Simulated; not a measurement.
# The cost of calculations on Si5S9

Si5S9 has 14 atoms, and is taken here as neutral and with spin multiplicity 1. A run at the MP2/def2-SVP level (252 basis functions) finished in 16 s, on 4 threads of an Arm Neoverse V2, building on an earlier run. Every run below took under a minute.

Neighbour distances: S–S 2.14 Å, Si–S 1.96 to 2.56 Å. Single points, computed with an electronic-structure code. Settings: def2-SVP (252 functions); no search from other starts; started from an earlier run. Hardware for each run: 4 threads of an Arm Neoverse V2.

| Method | Energy (hartree) | Correlation energy (hartree) | HOMO–LUMO gap (eV) | Dipole (D) | Wall time | Notes |
| --- | --- | --- | --- | --- | --- | --- |
| PBE-D4 | −5027.84410 | – | 2.28 | – | 7.0 s |  |
| r²SCAN-D4 | −5029.70457 | – | 2.52 | 3.58 | 21 s | also forces |
| PBE0-D4 | −5028.24191 | – | 3.95 | – | 23 s |  |
| MP2 | −5022.76551 | −1.56407 | – | – | 16 s | 70 frozen orbitals |

No ratio to PBE-D4 is drawn for r²SCAN-D4, PBE0-D4 or MP2, because of different settings or a start from an earlier run.

The MP2 run was launched with `dft run in.yaml --threads 4 --pin off --events-out ev --progress --plain --max-ram 6963MiB`.

Each time is the wall time of a single run on a shared host, where other jobs can slow it. The program was a development build of December 2026, and later builds may differ in speed. The results hold for the settings shown, and need not be converged.
